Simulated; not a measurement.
# SiH2Cl: results and run times by method

SiH2Cl has 4 atoms, and is taken here as neutral and with spin multiplicity 2. A run at the CCSD(T)/def2-TZVPP level (112 basis functions) took 11 s, on 2 threads of an Arm Neoverse V1.

Neighbour distances: Si–Cl 2.62 Å, Cl–H 1.28 Å, Si–H 1.54 Å. Single points, computed with an electronic-structure code. Settings: def2-TZVPP (112 functions); unrestricted. Hardware for each run: 2 threads of an Arm Neoverse V1.

| Method | Energy (hartree) | Correlation energy (hartree) | Wall time | Notes |
| --- | --- | --- | --- | --- |
| PBE-D4 | −750.48131 | – | 1.9 s |  |
| r²SCAN-D4 | −750.75672 | – | 4.1 s |  |
| B3LYP-D4 | −750.86177 | – | 2.4 s |  |
| PBE0-D4 | −750.54445 | – | 2.2 s |  |
| ωB97M-V | −750.76696 | – | 8.0 s |  |
| CCSD(T) | −749.88067 | −0.34876 | 11 s | 10 frozen orbitals |

No ratio to PBE-D4 is drawn for the higher levels, because of different settings or searches for a lower state.

The CCSD(T) run was launched with `dft run in.yaml --threads 2 --pin off --events-out ev --progress --plain --max-ram 4352MiB`.

Times are wall-clock times, each measured once on a host shared with other jobs, which makes it rough. The times of the program are those of a development build of December 2026. Unless noted, its times include a search for a lower state from other starts. Results belong to these settings; their convergence is not shown here.
